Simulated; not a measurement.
# How long does CCSD(T) take for CHCl3?

CHCl3 has 5 atoms, and is taken here as neutral and with spin multiplicity 1. A run at the CCSD(T)/def2-TZVPP level (171 basis functions) took 49 s, on 2 threads of an Arm Neoverse V1. Every run below took under a minute.

Neighbour distances: Cl–Cl 2.39 Å, C–Cl 1.59 to 1.68 Å, C–H 1.08 Å. Single points, computed with an electronic-structure code. Settings: def2-TZVPP (171 functions). Hardware for each run: 2 threads of an Arm Neoverse V1.

| Method | Energy (hartree) | Correlation energy (hartree) | HOMO–LUMO gap (eV) | Wall time | Notes |
| --- | --- | --- | --- | --- | --- |
| PBE-D4 | −1418.67480 | – | – | 2.0 s |  |
| r²SCAN-D4 | −1419.15834 | – | – | 4.6 s |  |
| B3LYP-D4 | −1419.31738 | – | – | 2.5 s |  |
| PBE0-D4 | −1418.76702 | – | 3.64 | 3.0 s |  |
| ωB97M-V | −1419.16514 | – | – | 8.5 s |  |
| CCSD(T) | −1417.70473 | −0.85329 | – | 49 s | 16 frozen orbitals |

At the same numerical settings on the same kind of machine, r²SCAN-D4 took about 2.3 times as long as PBE-D4, ωB97M-V about 4.2 times and CCSD(T) about 24 times.

The CCSD(T) run was launched with `dft run in.yaml --threads 2 --pin off --events-out ev --progress --plain --max-ram 4352MiB`.

Times are wall-clock times, each measured once on a host shared with other jobs, which makes it rough. The program was a development build of December 2026, and later builds may differ in speed. Unless noted, its times include a search for a lower state from other starts. Results belong to these settings; their convergence is not shown here.
